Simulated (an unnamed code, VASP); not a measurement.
Timings for PbH2: PBEsol, HSE06 and more

The system is a crystal of composition PbH2. A run at the HSE06 level (6 atoms, 2×2×4 k mesh) finished in 8.5 s in the unnamed code, on 4 threads of an Arm Neoverse V2.

Cell: 6 atoms, space group P4_2/mnm, edges of 5.108, 5.108 and 3.725 Å, angles of 90°, 16.20 Å³ per atom. Single points with forces and stress, computed with the unnamed code. Settings: plane waves to 420 eV with PAW; no spin polarisation. Hardware for each run: 4 threads of an Arm Neoverse V2.

Method  k mesh  Gap (eV)  Pressure (GPa)  Largest force (eV/Å)  Wall time
PBEsol  4×4×6   none      −1.4            0.016                 1.0 s
HSE06   2×2×4   none      −0.5            0.125                 8.5 s

No cost ratio is given, since the runs differ in settings.

Starting cell: 6 atoms, space group P4_2/mnm, edges of 4.958, 4.958 and 3.758 Å, angles of 90°, 15.40 Å³ per atom. Relaxation of cell and atoms, computed with VASP 6.6.1. Settings: plane waves to 550 eV with PAW (H, Pb_d); a 6×6×6 k mesh; no spin polarisation; r²SCAN+rVV10. Result: relaxed volume 15.83 Å³/atom, no gap.

The HSE06 run was launched with:
    dft run input.yaml --threads 4 --pin off --max-ram 4608MiB --backend cpu --events-out ev --progress --plain --runs-dir out

Each time is the wall time of a single run on a host shared with other jobs, which makes it rough. The unnamed code was a development build of December 2026, and later builds may differ in speed. The 2×2×4 mesh is coarse, and a denser one would cost more. Results belong to these settings; their convergence is not shown here.
